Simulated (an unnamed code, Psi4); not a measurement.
# How long does CCSD(T) take for C5H10O2?

C5H10O2 (SMILES CC1OCCCO1) has 17 atoms, and is taken here as neutral and with spin multiplicity 1. A run at the CCSD(T)/def2-TZVPP level (357 basis functions) needed 25 s in the unnamed code, on one NVIDIA H100 GPU and 2 threads of an AMD EPYC 7R13 (Zen 3).

Neighbour distances: C–O 1.41 Å, C–C 1.52 Å, C–H 1.09 to 1.10 Å. Single points, run with the unnamed code. Each one ran with one NVIDIA H100 GPU and 2 threads of an AMD EPYC 7R13 (Zen 3).

| Method | Basis | Energy (hartree) | Correlation energy (hartree) | HOMO–LUMO gap (eV) | Dipole (D) | Wall time | Notes |
| --- | --- | --- | --- | --- | --- | --- | --- |
| LDA | def2-TZVPP (357 functions) | −344.21468 | – | 6.30 | – | 6.5 s |  |
| revPBE-D4 | def2-TZVPP (357 functions) | −347.05228 | – | 6.34 | – | 6.0 s |  |
| B97M-V | def2-TZVPP (357 functions) | −347.08138 | – | 6.95 | – | 10 s |  |
| r²SCAN-D4 | def2-TZVPP (357 functions) | −346.93010 | – | 7.37 | 1.84 | 8.0 s | also forces |
| HSE06-D4 | def2-TZVPP (357 functions) | −346.71484 | – | 7.88 | – | 12 s |  |
| PBE0-D4 | def2-TZVPP (357 functions) | −346.73451 | – | 8.66 | – | 6.0 s |  |
| ωB97X-V | def2-TZVPP (357 functions) | −347.02280 | – | 12.96 | – | 12 s |  |
| PBE-QIDH | def2-TZVPP (357 functions) | −346.67690 | – | – | – | 6.0 s | 7 frozen orbitals |
| MP2 | def2-QZVPP (699 functions) | −346.43759 | −1.41351 | – | – | 12 s | 7 frozen orbitals |
| RPA@PBE | def2-TZVPP (357 functions) | −347.06211 | −2.13029 | – | – | 6.0 s | 7 frozen orbitals |
| CCSD(T) | def2-TZVPP (357 functions) | −346.43496 | −1.42676 | – | – | 25 s | 7 frozen orbitals |

No ratio to LDA/def2-TZVPP is drawn for the higher levels, because of different settings or a GPU on a shared host.

Another geometry was used too. Neighbour distances: C–O 1.40 to 1.41 Å, C–C 1.50 to 1.52 Å, C–H 1.09 to 1.11 Å. Single points, run with Psi4 1.11. Settings: 6-31G* (118 functions).

| Method | Energy (hartree) | Correlation energy (hartree) | HOMO–LUMO gap (eV) | Dipole (D) | Notes |
| --- | --- | --- | --- | --- | --- |
| PBE | −346.54913 | – | 7.50 | 1.53 | also forces |
| r²SCAN | −346.78146 | – | 8.36 | 1.63 | also forces |
| HF | −344.87515 | – | 17.85 | 2.09 |  |
| B3LYP | −346.98296 | – | 9.55 | 1.68 |  |
| DSD-PBEP86 | −346.23041 | – | – | – | 7 frozen orbitals; density fitting for correlation |
| MP2 | −345.86625 | −0.99111 | – | – | 7 frozen orbitals |

No ratio to PBE is drawn for the higher levels, since the runs differ in hardware and settings.

The CCSD(T)/def2-TZVPP run was launched with `dft run in.yaml --threads 2 --pin off --events-out ev --progress --plain --max-ram 32768MiB --backend cuda --devices 0, --max-vram 18GiB`.

Times are wall-clock times, each measured once on a host shared with other jobs, which makes it rough. Other jobs may have used the GPU too. The unnamed code was a development build of December 2026, and later builds may differ in speed. Unless noted, its times include a search for a lower state from other starts. Results belong to these settings; their convergence is not shown here.
